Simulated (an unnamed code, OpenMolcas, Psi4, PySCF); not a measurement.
# How long does CCSD(T) take for C2H3In?

C2H3In (SMILES C#[C][InH2]) has 6 atoms, and is taken here as neutral and with spin multiplicity 1. A run at the CCSD(T)/def2-SVPD level (96 basis functions) needed 29 s in the unnamed code, on 1 thread of an Arm Neoverse V2.

Neighbour distances: In–C 2.10 Å, C–C 1.21 Å, In–H 1.71 Å, C–H 1.07 Å. Single points, computed with the unnamed code. Settings: def2-SVPD (96 functions); core potential. Each run used 1 thread of an Arm Neoverse V2.

| Method | Energy (hartree) | Correlation energy (hartree) | HOMO–LUMO gap (eV) | Wall time | Notes |
| --- | --- | --- | --- | --- | --- |
| BLYP | −267.90757 | – | 3.74 | 6.3 s |  |
| PBE | −267.87700 | – | 3.86 | 6.3 s |  |
| r²SCAN | −268.00194 | – | 4.37 | 11 s |  |
| HF | −266.53847 | – | 11.06 | 3.3 s |  |
| B3LYP | −268.05763 | – | 5.27 | 7.2 s |  |
| PBE0 | −267.88404 | – | 5.79 | 7.8 s |  |
| ωB97M-V | −267.89578 | – | 9.60 | 60 s |  |
| B2PLYP | −267.63010 | – | – | 12 s | 6 frozen orbitals |
| MP2 | −266.89741 | −0.35893 | – | 3.9 s | 6 frozen orbitals |
| RPA@PBE | −267.10792 | −0.60461 | – | 13 s | 6 frozen orbitals |
| CCSD(T) | −266.94216 | −0.40369 | – | 29 s | 6 frozen orbitals |

At the same numerical settings on the same kind of machine, ωB97M-V took about 9.6 times as long as PBE, and B2PLYP about 1.9 times. No ratio to PBE is drawn for some of the others, because of different settings or searches for a lower state. MP2 gives 89 % of the correlation energy of CCSD(T).

The geometry is the same as above. Single points, computed with Psi4 1.11. Settings: def2-SVPD (96 functions); core potential.

| Method | Energy (hartree) | Correlation energy (hartree) | HOMO–LUMO gap (eV) | Dipole (D) | Notes |
| --- | --- | --- | --- | --- | --- |
| BLYP | −267.90757 | – | 3.74 | 0.15 |  |
| TPSS | −267.92779 | – | 4.08 | 0.15 |  |
| HF | −266.53847 | – | 11.06 | 0.23 | also forces |
| ωB97M-V | −267.89580 | – | 9.60 | 0.28 |  |
| B2PLYP | −267.63010 | – | – | – | 6 frozen orbitals; density fitting for correlation |
| MP2 | −266.89741 | −0.35893 | – | – | 6 frozen orbitals |
| MP3 | −266.91632 | −0.37785 | – | – | 6 frozen orbitals |
| CCSD(T) | −266.94216 | −0.40369 | – | – | 6 frozen orbitals |

MP2 gives 89 % of the correlation energy of CCSD(T).

The geometry is the same as above. Single points, run with PySCF 2.14.0. Settings: core potential.

| Method | Basis | Energy (hartree) | Correlation energy (hartree) | HOMO–LUMO gap (eV) | Dipole (D) | Notes |
| --- | --- | --- | --- | --- | --- | --- |
| PBE | def2-SVPD (96 functions) | −267.87700 | – | 3.86 | 0.18 |  |
| r²SCAN | def2-SVPD (96 functions) | −268.00194 | – | 4.37 | 0.21 |  |
| B3LYP | def2-SVPD (96 functions) | −268.05763 | – | 5.27 | 0.22 |  |
| B2PLYP | def2-SVPD (96 functions) | −267.63010 | – | – | – | 6 frozen orbitals |
| CISD | def2-SVP (69 functions) | −266.86124 | −0.32588 | – | – | 6 frozen orbitals |
| CCSD(T) | def2-SVPD (96 functions) | −266.94216 | −0.40369 | – | – | 6 frozen orbitals |

The geometry is the same as above. Single points, computed with OpenMolcas 26.06. Settings: def2-SVPD (96 functions); core potential. Each run used 1 thread of an Arm Neoverse V1.

| Method | Energy (hartree) | Correlation energy (hartree) | HOMO–LUMO gap (eV) | Dipole (D) | Notes |
| --- | --- | --- | --- | --- | --- |
| PBE | −267.87700 | – | 3.86 | 0.18 | also forces |
| r²SCAN | −268.00185 | – | 4.37 | 0.21 | also forces |
| HF | −266.53847 | – | 11.06 | 0.23 | also forces |
| B3LYP | −268.05763 | – | 5.27 | 0.22 | also forces |
| B2PLYP | −267.63010 | – | – | – | 6 frozen orbitals |
| MP2 | −266.89741 | −0.35893 | – | – | 6 frozen orbitals |
| CCSD(T) | −266.94216 | −0.40369 | – | – | 6 frozen orbitals; Cholesky decomposition |

The CCSD(T)/def2-SVPD (unnamed code) run was launched with `dft run in.yaml --threads 1 --pin off --max-ram 3480MiB --events-out events.jsonl --progress --plain --runs-dir runs`.

Each time is the wall time of a single run on a host shared with other jobs, which makes it rough. The times of the unnamed code are those of a development build of December 2026. Unless noted, its times include a search for a lower state from other starts. Results belong to these settings; their convergence is not shown here.
